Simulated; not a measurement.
# SiN2H2F at 2 levels of theory: results, times and hardware

SiN2H2F (SMILES F.[N]1[N][SiH]1) has 6 atoms, and is taken here as neutral and with spin multiplicity 2. A run at the r²SCAN-D4/def2-SVP level (70 basis functions) finished in 3.3 s, on 1 thread of an Intel Xeon Platinum 8259CL (Cascade Lake).

Neighbour distances: Si–N 1.67 Å, N–N 1.47 Å, Si–H 1.42 Å, F–H 0.97 Å. No bond of normal length joins HF and SiN2H, which come within 1.59 Å. Single points, run with an electronic-structure code. Settings: unrestricted. Each run used 1 thread of an Intel Xeon Platinum 8259CL (Cascade Lake).
- r²SCAN-D4 (def2-SVP, 70 functions; no search from other starts): 3.3 s; energy −499.46399 hartree
- HF (STO-3G, 26 functions): 0.48 s; energy −492.06606 hartree

No ratio is drawn from the two times, since the runs differ in settings. ⟨S²⟩ of the unrestricted determinant reaches 1.20, against 0.75 for a pure spin state.

The r²SCAN-D4/def2-SVP run was launched with `dft run input.yaml --threads 1 --pin off --max-ram 2610MiB --events-out events.jsonl --progress --plain --runs-dir runs`.

Times are wall-clock times, each measured once on a shared host, where other jobs can slow it. The times of the program are those of a development build of December 2026. Unless noted, its times include a search for a lower state from other starts. The results hold for the settings shown, and need not be converged.
